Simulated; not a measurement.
# The cost of calculations on Ga4H2O7

Ga4H2O7 has 13 atoms, and is taken here with a charge of +1 and with spin multiplicity 2. A run at the PBE0-D4/def2-SVP level (236 basis functions) took 56 s, on 4 threads of an Arm Neoverse V2. Every run below took under a minute.

Neighbour distances include: Ga–Ga 2.60 to 2.92 Å, Ga–O 1.78 to 2.11 Å, O–O 1.54 Å, Ga–H 1.55 Å. Single points, run with an electronic-structure code. Settings: def2-SVP (236 functions); unrestricted; no search from other starts. Hardware for each run: 4 threads of an Arm Neoverse V2.

| Method | Energy (hartree) | Wall time | Notes |
| --- | --- | --- | --- |
| PBE-D4 | −8223.99709 | 22 s | started from an earlier run |
| HF | −8216.60958 | 39 s | started from an earlier run |
| PBE0-D4 | −8224.08185 | 56 s |  |

No ratio to PBE-D4 is drawn for PBE0-D4, since the runs differ in settings. ⟨S²⟩ of the unrestricted determinant reaches 0.96, against 0.75 for a pure spin state.

The PBE0-D4 run was launched with `dft run in.yaml --threads 4 --pin off --events-out ev --progress --plain --max-ram 6963MiB`.

Times are wall-clock times, each measured once on a shared host, where other jobs can slow it. The program was a development build of December 2026, and later builds may differ in speed. Results belong to these settings; their convergence is not shown here.
